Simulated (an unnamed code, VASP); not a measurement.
# The cost of calculations on Mg4Ga4P4S4

The system is an interface cell of composition Mg4Ga4P4S4. A run at the HSE06 level (16 atoms, 6×4×2 k mesh) took 2.9 min in the unnamed code, on 4 threads of an Intel Xeon 6975P-C (Granite Rapids).

Cell: 16 atoms, edges of 3.996, 5.652 and 15.588 Å, angles of 90°. Single points with fields on a grid, run with the unnamed code. Settings: no spin polarisation. Each one ran with 4 threads of an Intel Xeon 6975P-C (Granite Rapids).

| Method | Basis | k mesh | Gap (eV) | Largest force (eV/Å) | Wall time | Notes |
| --- | --- | --- | --- | --- | --- | --- |
| r²SCAN | PAW (an earlier set), 500 eV | 6×6×2 | 2.15 | 0.031 | 32 s | also forces |
| HSE06 | PAW (an earlier set), 420 eV | 6×4×2 | 2.57 | – | 2.9 min |  |

No cost ratio is given, since the runs differ in settings.

The cell is the same as above. Single points with forces and stress, computed with VASP 6.6.1. Settings: a 6×6×2 k mesh; no spin polarisation.

| Method | Basis | Gap (eV) | Largest force (eV/Å) |
| --- | --- | --- | --- |
| PBEsol | PAW (Ga_d, Mg, P, S), 520 eV | 1.63 | 0.009 |
| r²SCAN | PAW (Ga_d, Mg, P, S), 580 eV | 2.15 | 0.056 |

The HSE06 run was launched with `dft run input.yaml --threads 4 --pin off --max-ram 10240MiB --backend cpu --events-out ev --progress --plain --runs-dir out`.

Each time is the wall time of a single run on a shared host, where other jobs can slow it. The unnamed code was a development build of December 2026, and later builds may differ in speed. Gaps lie between the cell's highest filled and lowest empty level on the k mesh. The results hold for the settings shown, and need not be converged.
